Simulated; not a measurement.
# What PBE and r²SCAN cost for Ca2GeN2

The system is a periodic cell of composition Ca2GeN2. A run at the r²SCAN level (40 atoms, 3×3×7 k mesh) finished in 2.4 min, on 4 threads of an Arm Neoverse V1. Every run below took under ten minutes.

Starting cell: 40 atoms, space group P4_2/mbc, edges of 11.180, 11.180 and 5.030 Å, angles of 90°, 15.72 Å³ per atom. Relaxation of cell and atoms, computed with an electronic-structure code. Settings: plane waves to 420 eV with PAW; a 4×4×8 k mesh; no spin polarisation. PBE took 6.5 min on 4 threads of an Intel Xeon 6975P-C (Granite Rapids). Result: relaxed volume 15.94 Å³/atom, no gap.

Another cell: 40 atoms, space group P4_2/mbc, edges of 11.200, 11.200 and 5.048 Å, angles of 90°, 15.83 Å³ per atom. Single point with forces, stress, populations and field gradients, run with an electronic-structure code. Settings: plane waves to 500 eV with PAW; a 3×3×7 k mesh; no spin polarisation. r²SCAN took 2.4 min on 4 threads of an Arm Neoverse V1. Result: no gap, pressure −1.7 GPa, largest force 0.361 eV/Å.

The r²SCAN run was launched with `dft run input.yaml --threads 4 --pin off --max-ram 8192MiB --backend cpu --events-out ev --progress --plain --runs-dir out`.

Times are wall-clock times, each measured once on a host shared with other jobs, which makes it rough. The program was a development build of December 2026, and later builds may differ in speed. Results belong to these settings; their convergence is not shown here.
